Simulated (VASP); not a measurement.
# How long does r²SCAN take for InP2?

The system is a crystal of composition InP2. A run at the r²SCAN level (6 atoms, 6×6×6 k mesh) took 16 min in VASP, with 1 MPI rank on an Intel Xeon.

Cell: 6 atoms, space group Fd-3m, edges of 8.153 Å, angles of 60°, 63.87 Å³ per atom. Single points, run with VASP 6.6.1. Settings: a 6×6×6 k mesh; no spin polarisation. Each one ran with 1 MPI rank on an Intel Xeon.

| Method | Basis | Gap (eV) | Pressure (GPa) | Wall time | Notes |
| --- | --- | --- | --- | --- | --- |
| PBE | PAW (In_d, P), 500 eV | none | 0.0 | 3.2 min |  |
| r²SCAN | PAW (In_d, P), 550 eV | none | −0.6 | 16 min | also fields on a grid |

No cost ratio is given, since the runs differ in settings. The time of r²SCAN includes a first step with PBE, which took 4.1 min.

Each step of the r²SCAN run was launched with `mpirun -np 1 vasp_std > vasp.out`.

Each time is the wall time of a single run on a shared host, where other jobs can slow it. Results belong to these settings; their convergence is not shown here.
